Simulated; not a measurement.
# How long does r²SCAN take for GaAlBCl?

GaAlBCl has 4 atoms, and is taken here with a charge of +1 and with spin multiplicity 2. A run at the r²SCAN-D4/def2-SVP level (82 basis functions) took 3.0 s, on 1 thread of an Intel Xeon 6975P-C (Granite Rapids). Every run below took under a minute.

Neighbour distances: Ga–Cl 2.37 Å, B–Cl 1.70 Å, Al–B 2.01 Å. Single points, computed with an electronic-structure code. Settings: unrestricted. Each one ran with 1 thread of an Intel Xeon 6975P-C (Granite Rapids).
- r²SCAN-D4 (def2-SVP, 82 functions; no search from other starts): 3.0 s; energy −2651.41831 hartree
- HF (STO-3G, 41 functions): 17 s; energy −2618.65352 hartree

No ratio is drawn from the two times, since the runs differ in settings. ⟨S²⟩ of the unrestricted determinant reaches 2.54, against 0.75 for a pure spin state.

The r²SCAN-D4/def2-SVP run was launched with `dft run input.yaml --threads 1 --pin off --max-ram 2610MiB --events-out events.jsonl --progress --plain --runs-dir runs`.

Each time is the wall time of a single run on a host shared with other jobs, which makes it rough. The program was a development build of December 2026, and later builds may differ in speed. Unless noted, its times include a search for a lower state from other starts. The results hold for the settings shown, and need not be converged.
